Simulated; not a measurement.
# CH7N2O at 2 levels of theory: results, times and hardware

CH7N2O (SMILES [H]N=CO.[NH4+]) has 11 atoms, and is taken here with a charge of +1 and with spin multiplicity 1. A run at the r²SCAN-D4/def2-SVP level (91 basis functions) needed 0.62 s, on 2 threads of an Intel Xeon 6975P-C (Granite Rapids). Every run below took under ten seconds.

Neighbour distances include: C–O 1.31 Å, C–N 1.27 Å, O–H 0.97 Å, N–H 1.01 to 1.25 Å. No bond of normal length joins CH3NO and NH4, which come within 1.32 Å. Single points, run with an electronic-structure code. Hardware for each run: 2 threads of an Intel Xeon 6975P-C (Granite Rapids).

| Method | Basis | Energy (hartree) | Wall time | Notes |
| --- | --- | --- | --- | --- |
| r²SCAN-D4 | def2-SVP (91 functions) | −226.52785 | 0.62 s | no search from other starts |
| HF | STO-3G (27 functions) | −222.61651 | 0.08 s |  |

No ratio is drawn from the two times, since the runs differ in settings.

The r²SCAN-D4/def2-SVP run was launched with `dft run input.yaml --threads 2 --pin off --max-ram 4350MiB --events-out events.jsonl --progress --plain --runs-dir runs`.

Times are wall-clock times, each measured once on a host shared with other jobs, which makes it rough. The program was a development build of December 2026, and later builds may differ in speed. Unless noted, its times include a search for a lower state from other starts. The results hold for the settings shown, and need not be converged.
